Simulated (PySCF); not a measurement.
# Timings for HoH2OCl3: M06-L and r²SCAN

HoH2OCl3 has 7 atoms, and is taken here as neutral and with spin multiplicity 1. A run at the r²SCAN level (111 basis functions) took 17 s in PySCF, on 2 threads of an Intel Xeon Platinum 8259CL (Cascade Lake), building on an earlier run.

Neighbour distances: Ho–Cl 2.47 to 2.48 Å, Ho–O 2.34 Å, O–H 0.97 Å. Single points with forces, computed with PySCF 2.14.0. Settings: Ho lcecp-1-SVP with ECP56, Cl def2-SVP, O def2-SVP, H def2-SVP (111 functions); density fitting; 10 f electrons in the core, outside the multiplicity; started from an earlier run. Hardware for each run: 2 threads of an Intel Xeon Platinum 8259CL (Cascade Lake).
- M06-L: 17 s; energy −1494.52510 hartree, HOMO–LUMO gap 5.88 eV, dipole 5.83 D
- r²SCAN: 17 s; energy −1494.40872 hartree, HOMO–LUMO gap 5.79 eV, dipole 5.89 D

No cost ratio is given, because of a start from an earlier run.

The r²SCAN run was launched with `OMP_NUM_THREADS=2 python run.py`.

Each time is the wall time of a single run on a host shared with other jobs, which makes it rough. The results hold for the settings shown, and need not be converged.
